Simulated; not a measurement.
# W17HSe36: results and run times by method

The system is a supercell of composition W17HSe36 with a charge of −3 per cell. A run at the HSE06 level (54 atoms, 1×1×1 shifted k mesh) needed 2.3 min, on one NVIDIA H100 GPU and 2 threads of an AMD EPYC 7R13 (Zen 3), building on an earlier run.

Cell: 54 atoms, edges of 9.750, 9.750 and 12.826 Å, angles of 90°, 90° and 120°, 19.55 Å³ per atom. Single points with forces, computed with an electronic-structure code. Settings: a 1×1×1 shifted k mesh; spin-polarised; total moment held. Each one ran with one NVIDIA H100 GPU and 2 threads of an AMD EPYC 7R13 (Zen 3).

| Method | Basis | Gap (eV) | Largest force (eV/Å) | Net moment (μB) | Wall time | Notes |
| --- | --- | --- | --- | --- | --- | --- |
| LDA | PAW (an earlier set), 420 eV | 0.03 | 0.507 | 2.00 | 7.7 s |  |
| PBE | PAW (an earlier set), 550 eV | 0.12 | 0.015 | 2.00 | 4.1 s |  |
| r²SCAN | PAW (an earlier set), 500 eV | 0.29 | 0.428 | 2.00 | 9.0 s |  |
| HSE06 | PAW (an earlier set), 420 eV | – | 0.617 | – | 2.3 min | started from an earlier run; also populations, field gradients and analysis of states |

No ratio to PBE is drawn for r²SCAN or HSE06, since the runs differ in settings. At one k point in this cell, the results of HSE06 may be off.

Each time is the wall time of a single run on a host shared with other jobs, which makes it rough. Other jobs may have used the GPU too. The program was a development build of December 2026, and later builds may differ in speed. With spin, its times can include a search for a lower state. Gaps lie between the cell's highest filled and lowest empty level on the k mesh. The 1×1×1 mesh is coarse, and a denser one would cost more. The results hold for the settings shown, and need not be converged.
